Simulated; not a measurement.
# CH9NOSi2 at 8 levels of theory: results, times and hardware

CH9NOSi2 (SMILES OC([SiH3])N[SiH3]) has 14 atoms, and is taken here as neutral and with spin multiplicity 1. A run at the CCSD(T)/def2-TZVPP level (303 basis functions) finished in 16 min, on 4 threads of an Arm Neoverse V1.

Neighbour distances include: Si–N 1.72 Å, Si–C 1.91 Å, C–O 1.41 Å, C–N 1.44 Å. Single points, run with an electronic-structure code. Hardware for each run: 4 threads of an Arm Neoverse V1.

| Method | Basis | Energy (hartree) | Correlation energy (hartree) | HOMO–LUMO gap (eV) | Dipole (D) | Wall time | Notes |
| --- | --- | --- | --- | --- | --- | --- | --- |
| PBE-D4 | def2-TZVPP (303 functions) | −752.06453 | – | 5.03 | 1.08 | 3.8 s | also forces |
| r²SCAN-D4 | def2-TZVPP (303 functions) | −752.42139 | – | 5.71 | 1.06 | 7.5 s | also forces |
| PBE0-D4 | def2-TZVPP (303 functions) | −752.13500 | – | 7.17 | – | 4.7 s |  |
| ωB97M-V | def2-TZVPP (303 functions) | −752.44712 | – | 11.03 | 1.05 | 18 s | also forces |
| ωB97X-V | def2-TZVPP (303 functions) | −752.42559 | – | 11.47 | – | 12 s |  |
| B2PLYP | def2-TZVPP (303 functions) | −752.19232 | – | – | – | 8.5 s | 13 frozen orbitals |
| MP2 | def2-QZVPP (581 functions) | −751.35106 | −0.94517 | – | – | 37 s | 13 frozen orbitals |
| CCSD(T) | def2-TZVPP (303 functions) | −751.35206 | −0.97279 | – | – | 16 min | 13 frozen orbitals |

With matching settings and hardware, r²SCAN-D4/def2-TZVPP took about 2.0 times as long as PBE-D4/def2-TZVPP, and ωB97M-V/def2-TZVPP about 4.7 times. No ratio to PBE-D4/def2-TZVPP is drawn for the other higher levels, since the runs differ in settings.

The CCSD(T)/def2-TZVPP run was launched with `dft run in.yaml --threads 4 --pin off --events-out ev --progress --plain --max-ram 10444MiB`.

Each time is the wall time of a single run on a host shared with other jobs, which makes it rough. The times of the program are those of a development build of December 2026. Unless noted, its times include a search for a lower state from other starts. The results hold for the settings shown, and need not be converged.
